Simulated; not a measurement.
# CH4Cl2GaN: results and run times by method

CH4Cl2GaN has 9 atoms, and is taken here with a charge of +1 and with spin multiplicity 2. A run at the PBE0-DH/6-31G* level (104 basis functions) needed 3.0 s, on 4 threads of an Arm Neoverse V2. Every run below took under ten seconds.

Neighbour distances include: Ga–Cl 2.13 Å, Ga–N 1.79 Å, C–N 1.45 Å, N–H 1.01 Å. Single points, computed with an electronic-structure code. Settings: unrestricted. Each run used 4 threads of an Arm Neoverse V2.

| Method | Basis | Energy (hartree) | Wall time | Notes |
| --- | --- | --- | --- | --- |
| B3LYP5 | def2-mTZVPP (153 functions) | −2940.12481 | 7.0 s | also forces |
| PBE0-DH | 6-31G* (104 functions) | −2939.15859 | 3.0 s | 21 frozen orbitals |

No cost ratio is given, since the runs differ in settings.

The PBE0-DH/6-31G* run was launched with `dft run in.yaml --threads 4 --pin off --events-out ev --progress --plain --max-ram 10444MiB`.

Each time is the wall time of a single run on a shared host, where other jobs can slow it. The times of the program are those of a development build of December 2026. Unless noted, its times include a search for a lower state from other starts. The results hold for the settings shown, and need not be converged.
